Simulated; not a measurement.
The cost of calculations on LuPd2In

The system is a crystal of composition LuPd2In. A relaxation of cell and atoms at the r²SCAN level (4 atoms, 12×12×12 k mesh) took 2.9 min, on 1 thread of an Arm Neoverse V2. Every run below took under five minutes.

Starting cell: 4 atoms, space group Fm-3m, edges of 4.759 Å, angles of 60°, 19.05 Å³ per atom. Relaxation of cell and atoms, run with an electronic-structure code. Settings: plane waves to 500 eV with PAW; a 12×12×12 k mesh; no spin polarisation. r²SCAN took 2.9 min on 1 thread of an Arm Neoverse V2. Result: relaxed volume 18.49 Å³/atom, no gap.

Starting cell: 4 atoms, space group Fm-3m, edges of 4.707 Å, angles of 60°, 18.44 Å³ per atom. Relaxation of cell and atoms, run with an electronic-structure code. Settings: plane waves to 420 eV with PAW; a 4×4×4 k mesh; no spin polarisation. PBE took 12 s on 1 thread of an Arm Neoverse V2. Result: relaxed volume 19.05 Å³/atom, no gap.

The r²SCAN run was launched with:
    dft run input.yaml --threads 1 --pin off --max-ram 2560MiB --backend cpu --events-out ev --progress --plain --runs-dir out

Times are wall-clock times, each measured once on a shared host, where other jobs can slow it. The times of the program are those of a development build of December 2026. The results hold for the settings shown, and need not be converged.
